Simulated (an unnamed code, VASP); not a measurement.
# CuAl2: PBEsol and r²SCAN

The system is a crystal of composition CuAl2. A relaxation of cell and atoms at the r²SCAN level (3 atoms, 6×6×6 k mesh) finished in 8.1 s in the unnamed code, on 1 thread of an Intel Xeon 6975P-C (Granite Rapids).

Starting cell: 3 atoms, space group P6/mmm, edges of 4.516, 4.516 and 2.580 Å, angles of 90°, 90° and 120°, 15.19 Å³ per atom. Relaxation of cell and atoms, run with the unnamed code. Settings: plane waves to 500 eV with PAW; a 6×6×6 k mesh; no spin polarisation. r²SCAN took 8.1 s on 1 thread of an Intel Xeon 6975P-C (Granite Rapids). Result: relaxed volume 15.05 Å³/atom, no gap.

Starting cell: 3 atoms, space group P6/mmm, edges of 3.378, 3.378 and 4.438 Å, angles of 90°, 90° and 120°, 14.62 Å³ per atom. Relaxation of cell and atoms, computed with VASP 6.6.1. Settings: plane waves to 600 eV with PAW (Al, Cu); a 6×6×4 k mesh; no spin polarisation; PBEsol. Result: relaxed volume 15.32 Å³/atom, no gap.

The r²SCAN run was launched with `dft run input.yaml --threads 1 --pin off --max-ram 2560MiB --backend cpu --events-out ev --progress --plain --runs-dir out`.

Times are wall-clock times, each measured once on a shared host, where other jobs can slow it. The times of the unnamed code are those of a development build of December 2026. Results belong to these settings; their convergence is not shown here.
